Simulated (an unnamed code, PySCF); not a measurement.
# What r²SCAN and CCSD(T) cost for C4H11NSi2

C4H11NSi2 (SMILES C=CN1[SiH2]CC[SiH2]1) has 18 atoms, and is taken here as neutral and with spin multiplicity 1. A run at the CCSD(T)/def2-SVP level (161 basis functions) finished in 46 s in the unnamed code, on 4 threads of an Arm Neoverse V1.

Neighbour distances include: Si–N 1.77 Å, Si–C 1.89 to 1.90 Å, C–N 1.40 Å, C–C 1.34 to 1.55 Å. Single points, run with the unnamed code. Hardware for each run: 4 threads of an Arm Neoverse V1.
- MP2 (def2-TZVPP, 393 functions; 15 frozen orbitals): 14 s; energy −791.44729 hartree, correlation energy −1.11843 hartree
- CCSD(T) (def2-SVP, 161 functions; 15 frozen orbitals): 46 s; energy −790.90854 hartree, correlation energy −1.02279 hartree

No cost ratio is given, since the runs differ in settings.

Another geometry was used too. Neighbour distances include: Si–N 1.75 Å, Si–C 1.90 Å, C–N 1.38 Å, C–C 1.33 to 1.53 Å. NMR calculation with field gradients, run with PySCF 2.14.0 (with in-house routines). Settings: pcSseg-1 (188 functions); density fitting; PBE0. Result: mean C shielding 123.3 ppm, mean H shielding 28.12 ppm, HOMO–LUMO gap 6.67 eV.

Neighbour distances include: Si–N 1.75 Å, Si–C 1.90 Å, C–N 1.38 Å, C–C 1.33 to 1.53 Å. Single point, computed with the unnamed code. Settings: def2-SVP (161 functions); no search from other starts. r²SCAN-D4 took 2.9 s on 4 threads of an Arm Neoverse V1. Result: energy −792.28917 hartree.

The CCSD(T)/def2-SVP run was launched with `dft run input.yaml --threads 4 --pin off --max-ram 7830MiB --events-out events.jsonl --progress --plain --runs-dir runs`.

Times are wall-clock times, each measured once on a shared host, where other jobs can slow it. The unnamed code was a development build of December 2026, and later builds may differ in speed. Unless noted, its times include a search for a lower state from other starts. The results hold for the settings shown, and need not be converged.
